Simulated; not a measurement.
C5H7BrSi at 2 levels of theory: results, times and hardware

C5H7BrSi (SMILES [SiH3]C1(Br)C=CC=C1) has 14 atoms, and is taken here as neutral and with spin multiplicity 1. A run at the r²SCAN-D4/def2-SVP level (155 basis functions) needed 1.9 s, on 2 threads of an AMD EPYC 9R45 (Zen 5).

Neighbour distances include: C–Br 1.95 Å, Si–C 1.94 Å, C–C 1.35 to 1.47 Å, Si–H 1.46 Å. Single points, run with an electronic-structure code. Each run used 2 threads of an AMD EPYC 9R45 (Zen 5).

Method     Basis                     Energy (hartree)  HOMO–LUMO gap (eV)  Wall time  Notes
r²SCAN-D4  def2-SVP (155 functions)  −3057.65469       3.58                1.9 s      no search from other starts
HF         STO-3G (59 functions)     −3021.31823       –                   0.30 s

No ratio is drawn from the two times, since the runs differ in settings.

The r²SCAN-D4/def2-SVP run was launched with:
    dft run input.yaml --threads 2 --pin off --max-ram 5220MiB --events-out events.jsonl --progress --plain --runs-dir runs

Each time is the wall time of a single run on a host shared with other jobs, which makes it rough. The program was a development build of December 2026, and later builds may differ in speed. Unless noted, its times include a search for a lower state from other starts. The results hold for the settings shown, and need not be converged.
